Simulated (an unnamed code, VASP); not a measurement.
Mg3Cd5Te8: PBEsol and HSE06

The system is an interface cell of composition Mg3Cd5Te8. A run at the HSE06 level (16 atoms, 4×4×1 k mesh) needed 27 s in the unnamed code, on one NVIDIA H100 GPU and 4 threads of an AMD EPYC 7R13 (Zen 3).

Cell: 16 atoms, edges of 4.553, 4.553 and 26.033 Å, angles of 90°. Single point with forces, populations and analysis of states, run with the unnamed code. Settings: plane waves to 420 eV with PAW; a 4×4×1 k mesh; no spin polarisation. HSE06 took 27 s on one NVIDIA H100 GPU and 4 threads of an AMD EPYC 7R13 (Zen 3). Result: gap 2.02 eV, largest force 0.140 eV/Å.

The cell is the same as above. Single point with forces and stress, computed with VASP 6.6.1. Settings: plane waves to 520 eV with PAW (Cd, Mg, Te); a 6×6×1 k mesh; no spin polarisation; PBEsol with 1 MPI rank on an Intel Xeon (Emerald Rapids). Result: gap 1.07 eV, largest force 0.021 eV/Å.

The HSE06 run was launched with:
    dft run in.yaml --threads 4 --pin off --max-ram 42750MiB --runs-dir r --events-out ev --progress --plain --backend cuda --devices 0, --max-vram 37GiB

Each time is the wall time of a single run on a host shared with other jobs, which makes it rough. Other jobs may have used the GPU too. The unnamed code was a development build of December 2026, and later builds may differ in speed. Gaps lie between the cell's highest filled and lowest empty level on the k mesh. Results belong to these settings; their convergence is not shown here.
